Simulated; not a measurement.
# What r²SCAN and CCSD(T) cost for C5H8BN

C5H8BN (SMILES BC1=C(N)C=CC1) has 15 atoms, and is taken here as neutral and with spin multiplicity 1. A run at the CCSD(T)/def2-SVP level (138 basis functions) needed 74 s, on 2 threads of an Intel Xeon at 2.5 GHz (Skylake/Cascade Lake). Every run below took under five minutes.

Neighbour distances include: C–N 1.35 Å, C–C 1.35 to 1.52 Å, B–C 1.50 Å, N–H 1.01 Å. Single points, computed with an electronic-structure code. Hardware for each run: 2 threads of an Intel Xeon at 2.5 GHz (Skylake/Cascade Lake).
- MP2 (def2-TZVPP, 329 functions; 7 frozen orbitals): 53 s; energy −274.30733 hartree, correlation energy −1.10880 hartree
- CCSD(T) (def2-SVP, 138 functions; 7 frozen orbitals): 74 s; energy −273.90402 hartree, correlation energy −1.00587 hartree

No cost ratio is given, since the runs differ in settings.

Another geometry was used too. Neighbour distances include: C–N 1.36 Å, C–C 1.34 to 1.51 Å, B–C 1.51 Å, N–H 1.01 Å. Single point, computed with an electronic-structure code. Settings: def2-SVP (138 functions); no search from other starts. r²SCAN-D4 took 9.2 s on 2 threads of an Intel Xeon at 2.5 GHz (Skylake/Cascade Lake). Result: energy −274.54870 hartree, HOMO–LUMO gap 3.18 eV.

The CCSD(T)/def2-SVP run was launched with `dft run input.yaml --threads 2 --pin off --max-ram 5220MiB --events-out events.jsonl --progress --plain --runs-dir runs`.

Each time is the wall time of a single run on a host shared with other jobs, which makes it rough. The times of the program are those of a development build of December 2026. Unless noted, its times include a search for a lower state from other starts. The results hold for the settings shown, and need not be converged.
